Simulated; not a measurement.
C5H2FNO2: results and run times by method

C5H2FNO2 (SMILES N#CC1C=C(F)C(=O)O1) has 11 atoms, and is taken here as neutral and with spin multiplicity 1. A run at the CCSD(T)/def2-SVP level (136 basis functions) needed 32 s, on 4 threads of an Arm Neoverse V2. Every run below took under a minute.

Neighbour distances include: C–F 1.31 Å, C–O 1.19 to 1.43 Å, C–N 1.16 Å, C–C 1.34 to 1.51 Å. Single points, run with an electronic-structure code. Hardware for each run: 4 threads of an Arm Neoverse V2.

Method   Basis                       Energy (hartree)  Correlation energy (hartree)  Wall time  Notes
MP2      def2-TZVPP (307 functions)  −495.92150        −1.64766                      9.6 s      9 frozen orbitals
CCSD(T)  def2-SVP (136 functions)    −495.08408        −1.39989                      32 s       9 frozen orbitals

No cost ratio is given, since the runs differ in settings.

Another geometry was used too. Neighbour distances include: C–F 1.32 Å, C–O 1.19 to 1.42 Å, C–N 1.14 Å, C–C 1.33 to 1.50 Å. Single point, computed with an electronic-structure code. Settings: def2-SVP (136 functions); no search from other starts. r²SCAN-D4 took 1.8 s on 4 threads of an Arm Neoverse V2. Result: energy −496.09763 hartree.

The CCSD(T)/def2-SVP run was launched with:
    dft run input.yaml --threads 4 --pin off --max-ram 7830MiB --events-out events.jsonl --progress --plain --runs-dir runs

Each time is the wall time of a single run on a shared host, where other jobs can slow it. The times of the program are those of a development build of December 2026. Unless noted, its times include a search for a lower state from other starts. The results hold for the settings shown, and need not be converged.
